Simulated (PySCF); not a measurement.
C2H3FN at 2 levels of theory: results, times and hardware

C2H3FN (SMILES FC1C[N-]1) has 7 atoms, and is taken here with a charge of −1 and with spin multiplicity 1. A run at the B97-2/ma-def2-TZVP level (158 basis functions) took 6.8 s in PySCF, on 1 thread of an Arm Neoverse V1. Every run below took under ten seconds.

Neighbour distances: C–F 1.52 Å, C–N 1.33 to 1.47 Å, C–C 1.46 Å, C–H 1.11 Å. Single points, computed with PySCF 2.14.0 (with in-house routines). Settings: ma-def2-TZVP (158 functions); density fitting. Each one ran with 1 thread of an Arm Neoverse V1.

Method        Energy (hartree)  HOMO–LUMO gap (eV)  Wall time  Notes
B97-2         −232.65681        5.15                6.8 s      continuum solvent, chloroform
ωB97X-D3(BJ)  −232.71436        7.26                3.4 s

No cost ratio is given, since the runs differ in settings.

Each time is the wall time of a single run on a shared host, where other jobs can slow it. The results hold for the settings shown, and need not be converged.
